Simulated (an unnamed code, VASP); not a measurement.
# Tl3SbO4: results and run times by method

The system is a crystal of composition Tl3SbO4. A relaxation of cell and atoms at the r²SCAN+rVV10 level (8 atoms, 6×6×6 k mesh) needed 90 s in the unnamed code, on 4 threads of an Arm Neoverse V1.

Starting cell: 8 atoms, space group I-42m, edges of 6.792 Å, angles of 130.2°, 130.2° and 73.1°, 22.32 Å³ per atom. Relaxation of cell and atoms, computed with the unnamed code. Settings: plane waves to 500 eV with PAW; a 6×6×6 k mesh; no spin polarisation. r²SCAN+rVV10 took 90 s on 4 threads of an Arm Neoverse V1. Result: relaxed volume 22.22 Å³/atom, gap 1.22 eV.

The cell is the same as at the start above. Single point with forces and stress, run with VASP 6.6.1. Settings: plane waves to 700 eV with PAW (O, Sb_d_GW, Tl_d); a 6×6×6 k mesh; no spin polarisation; PBEsol. Result: gap 0.89 eV, pressure 0.1 GPa, largest force 0.086 eV/Å.

The r²SCAN+rVV10 run was launched with `dft run input.yaml --threads 4 --pin off --max-ram 4608MiB --backend cpu --events-out ev --progress --plain --runs-dir out`.

Times are wall-clock times, each measured once on a host shared with other jobs, which makes it rough. The unnamed code was a development build of December 2026, and later builds may differ in speed. Gaps are read on the k mesh, which can miss the band edges. The results hold for the settings shown, and need not be converged.
